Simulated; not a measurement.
# The cost of calculations on C2H6AlN

C2H6AlN has 10 atoms, and is taken here as neutral and with spin multiplicity 3, which need not be its ground state. A run at the B2GP-PLYP/6-31++G** level (112 basis functions) took 12 s, on 2 threads of an Intel Xeon Platinum 8488C (Sapphire Rapids).

Neighbour distances: Al–N 1.87 Å, Al–C 1.75 to 2.18 Å, N–H 0.91 to 1.08 Å, C–H 0.74 to 1.27 Å. No bond of normal length joins C2H5AlN and H, which come within 1.37 Å. The geometry need not be a minimum. Single point, computed with an electronic-structure code. Settings: def2-mTZVP (97 functions); unrestricted. BLYP took 3.3 s on 2 threads of an Intel Xeon Platinum 8488C (Sapphire Rapids). Result: energy −376.57116 hartree.

Another geometry was used too. Neighbour distances include: Al–N 1.62 Å, Al–C 1.74 Å, C–C 1.48 Å, N–H 0.93 Å. The geometry need not be a minimum. Single point with forces, run with an electronic-structure code. Settings: 6-31++G** (112 functions); unrestricted. B2GP-PLYP (8 frozen orbitals) took 12 s on 2 threads of an Intel Xeon Platinum 8488C (Sapphire Rapids). Result: energy −376.40712 hartree.

The B2GP-PLYP/6-31++G** run was launched with `dft run in.yaml --threads 2 --pin off --events-out ev --progress --plain --max-ram 4352MiB`.

Each time is the wall time of a single run on a host shared with other jobs, which makes it rough. The times of the program are those of a development build of December 2026. Unless noted, its times include a search for a lower state from other starts. The results hold for the settings shown, and need not be converged.
